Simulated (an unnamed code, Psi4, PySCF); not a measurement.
# The cost of calculations on BAsH6

BAsH6 (SMILES [BH3-][AsH3+]) has 8 atoms, and is taken here as neutral and with spin multiplicity 1. A run at the CCSD(T)/def2-TZVPP level (163 basis functions) finished in 16 s in the unnamed code, on 4 threads of an Arm Neoverse V1.

Neighbour distances: B–As 2.05 Å, As–H 1.51 Å, B–H 1.21 Å. Single points, run with the unnamed code. Each run used 4 threads of an Arm Neoverse V1.

| Method | Basis | Energy (hartree) | Correlation energy (hartree) | HOMO–LUMO gap (eV) | Dipole (D) | Wall time | Notes |
| --- | --- | --- | --- | --- | --- | --- | --- |
| LDA | def2-TZVPP (163 functions) | −2260.66258 | – | 6.37 | – | 0.60 s |  |
| BLYP-D4 | def2-TZVPP (163 functions) | −2264.32686 | – | 6.48 | – | 1.0 s |  |
| B97M-V | def2-TZVPP (163 functions) | −2263.90328 | – | 7.06 | – | 3.8 s |  |
| r²SCAN-D4 | def2-TZVPP (163 functions) | −2264.27248 | – | 7.42 | 3.85 | 2.1 s | also forces |
| CAM-B3LYP-D4 | def2-TZVPP (163 functions) | −2264.40546 | – | 11.01 | – | 1.4 s |  |
| HSE06-D4 | def2-TZVPP (163 functions) | −2263.98992 | – | 7.97 | – | 1.4 s |  |
| PBE0-D4 | def2-TZVPP (163 functions) | −2263.99143 | – | 8.74 | – | 1.2 s |  |
| PBE-QIDH | def2-TZVPP (163 functions) | −2263.66343 | – | – | – | 1.9 s | 10 frozen orbitals |
| MP2 | def2-QZVPP (326 functions) | −2263.10216 | −0.71465 | – | – | 7.5 s | 10 frozen orbitals |
| RPA@PBE | def2-TZVPP (163 functions) | −2263.04581 | −0.74113 | – | – | 1.6 s | 10 frozen orbitals |
| CCSD(T) | def2-TZVPP (163 functions) | −2262.81416 | −0.47370 | – | – | 16 s | 10 frozen orbitals |

On like hardware and at like settings, PBE-QIDH/def2-TZVPP took about 1.9 times as long as BLYP-D4/def2-TZVPP, RPA@PBE/def2-TZVPP about 1.6 times and CCSD(T)/def2-TZVPP about 16 times. No ratio to BLYP-D4/def2-TZVPP is drawn for r²SCAN-D4/def2-TZVPP or MP2/def2-QZVPP, since the runs differ in settings.

Neighbour distances: B–As 2.05 Å, As–H 1.51 Å, B–H 1.21 Å. Single points, run with PySCF 2.14.0. Settings: def2-TZVPP (163 functions); density fitting. Each run used 2 threads of an Intel Xeon Platinum 8488C (Sapphire Rapids).

| Method | Energy (hartree) | HOMO–LUMO gap (eV) | Dipole (D) | Notes |
| --- | --- | --- | --- | --- |
| PBE-D4 | −2263.91154 | 6.54 | 3.77 |  |
| r²SCAN-D4 | −2264.27256 | 7.41 | 3.85 |  |
| B3LYP-D4 | −2264.36658 | 8.23 | 3.82 |  |
| PBE-QIDH | −2263.61504 | – | – | 15 frozen orbitals |

Neighbour distances: B–As 2.05 Å, As–H 1.51 Å, B–H 1.21 Å. Single points, run with Psi4 1.11. Settings: density fitting. Each run used 2 threads of an AMD EPYC 7R43 (Zen 3).

| Method | Basis | Energy (hartree) | Correlation energy (hartree) | HOMO–LUMO gap (eV) | Dipole (D) | Notes |
| --- | --- | --- | --- | --- | --- | --- |
| PBE-D4 | def2-TZVPP (163 functions) | −2263.91155 | – | 6.54 | 3.77 |  |
| r²SCAN-D4 | def2-TZVPP (163 functions) | −2264.27248 | – | 7.41 | 3.84 |  |
| ωB97M-V | def2-TZVPP (163 functions) | −2264.13550 | – | 12.67 | 3.94 |  |
| MP2 | def2-QZVPP (326 functions) | −2263.10193 | −0.71447 | – | – | 10 frozen orbitals; density fitting for correlation |
| CCSD(T) | def2-TZVPP (163 functions) | −2262.81442 | −0.47400 | – | – | 10 frozen orbitals; density fitting for correlation |

No ratio to PBE-D4/def2-TZVPP is drawn for the higher levels, since the runs differ in settings.

The CCSD(T)/def2-TZVPP (unnamed code) run was launched with `dft run in.yaml --threads 4 --pin off --events-out ev --progress --plain --max-ram 10444MiB`.

Times are wall-clock times, each measured once on a shared host, where other jobs can slow it. The times of the unnamed code are those of a development build of December 2026. Unless noted, its times include a search for a lower state from other starts. Results belong to these settings; their convergence is not shown here.
